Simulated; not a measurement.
# The cost of calculations on C2H5NSi

C2H5NSi has 9 atoms, and is taken here as neutral and with spin multiplicity 1. A run at the CCSD(T)/def2-TZVPP level (205 basis functions) took 91 s, on 2 threads of an Arm Neoverse V2. Every run below took under five minutes.

Neighbour distances include: Si–C 1.67 Å, C–N 1.28 Å, C–C 1.40 Å, Si–H 1.49 Å. No bond of normal length joins C2H3NSi and H2, which come within 2.87 Å. Single points, computed with an electronic-structure code. Settings: def2-TZVPP (205 functions). Hardware for each run: 2 threads of an Arm Neoverse V2.

| Method | Energy (hartree) | Correlation energy (hartree) | HOMO–LUMO gap (eV) | Wall time | Notes |
| --- | --- | --- | --- | --- | --- |
| PBE-D4 | −423.03444 | – | – | 2.5 s |  |
| r²SCAN-D4 | −423.23631 | – | – | 4.5 s |  |
| B3LYP-D4 | −423.37934 | – | – | 3.0 s |  |
| PBE0-D4 | −423.05272 | – | 3.46 | 3.2 s |  |
| ωB97M-V | −423.24961 | – | – | 11 s |  |
| CCSD(T) | −422.61356 | −0.72966 | – | 91 s | 8 frozen orbitals |

On like hardware and at like settings, r²SCAN-D4 took about 1.8 times as long as PBE-D4, ωB97M-V about 4.5 times and CCSD(T) about 37 times. The T1 diagnostic reaches 0.047, so coupled cluster is less dependable here than usual.

The CCSD(T) run was launched with `dft run in.yaml --threads 2 --pin off --events-out ev --progress --plain --max-ram 4352MiB`.

Times are wall-clock times, each measured once on a shared host, where other jobs can slow it. The times of the program are those of a development build of December 2026. Unless noted, its times include a search for a lower state from other starts. Results belong to these settings; their convergence is not shown here.
